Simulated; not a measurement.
# The cost of calculations on Zn49O47

The system is a supercell of composition Zn49O47 with a charge of +2 per cell. A run at the HSE06 level (96 atoms, 1×1×1 shifted k mesh) took 38 s, on one NVIDIA GB200 GPU and 8 threads of an Arm Neoverse V2. Every run below took under a minute.

Cell: 96 atoms, edges of 9.690, 11.189 and 10.429 Å, angles of 90°, 11.78 Å³ per atom. Single point with forces, populations and analysis of states, run with an electronic-structure code. Settings: plane waves to 420 eV with PAW; a 1×1×1 shifted k mesh; no spin polarisation; symmetry off. HSE06 took 38 s on one NVIDIA GB200 GPU and 8 threads of an Arm Neoverse V2. Result: gap 3.24 eV, largest force 0.317 eV/Å.

Starting cell: 96 atoms, edges of 9.690, 11.189 and 10.429 Å, angles of 90°, 11.78 Å³ per atom. Its atoms' positions may differ from those above. Relaxation of the atoms, run with an electronic-structure code. Further output: populations. Settings: plane waves to 420 eV with PAW; a 1×1×1 shifted k mesh; no spin polarisation; symmetry off. PBEsol took 12 s on one NVIDIA GB200 GPU and 8 threads of an Arm Neoverse V2. Result: gap 1.79 eV.

The HSE06 run was launched with `dft run in.yaml --threads 8 --pin off --max-ram 118750MiB --runs-dir r --events-out ev --progress --plain --backend cuda --devices 0, --max-vram 170GiB`.

Times are wall-clock times, each measured once on a host shared with other jobs, which makes it rough. Other jobs may have used the GPU too. The times of the program are those of a development build of December 2026. Gaps lie between the cell's highest filled and lowest empty level on the k mesh. Results belong to these settings; their convergence is not shown here.
